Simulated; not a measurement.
# AlSiH3O2: results and run times by method

AlSiH3O2 (SMILES [O][SiH+][AlH][OH]) has 7 atoms, and is taken here with a charge of +1 and with spin multiplicity 2. A run at the r²SCAN-D4/def2-SVP level (79 basis functions) took 2.9 s, on 2 threads of an Arm Neoverse V1. Every run below took under ten seconds.

Neighbour distances include: Al–Si 2.57 Å, Si–O 1.50 Å, Al–O 1.62 Å, Si–H 1.47 Å. Single points, computed with an electronic-structure code. Settings: unrestricted. Hardware for each run: 2 threads of an Arm Neoverse V1.
- r²SCAN-D4 (def2-SVP, 79 functions; no search from other starts): 2.9 s; energy −683.46573 hartree
- HF (STO-3G, 31 functions): 0.46 s; energy −673.83727 hartree

No cost ratio is given, since the runs differ in settings.

The r²SCAN-D4/def2-SVP run was launched with `dft run input.yaml --threads 2 --pin off --max-ram 4350MiB --events-out events.jsonl --progress --plain --runs-dir runs`.

Times are wall-clock times, each measured once on a host shared with other jobs, which makes it rough. The times of the program are those of a development build of December 2026. Unless noted, its times include a search for a lower state from other starts. Results belong to these settings; their convergence is not shown here.
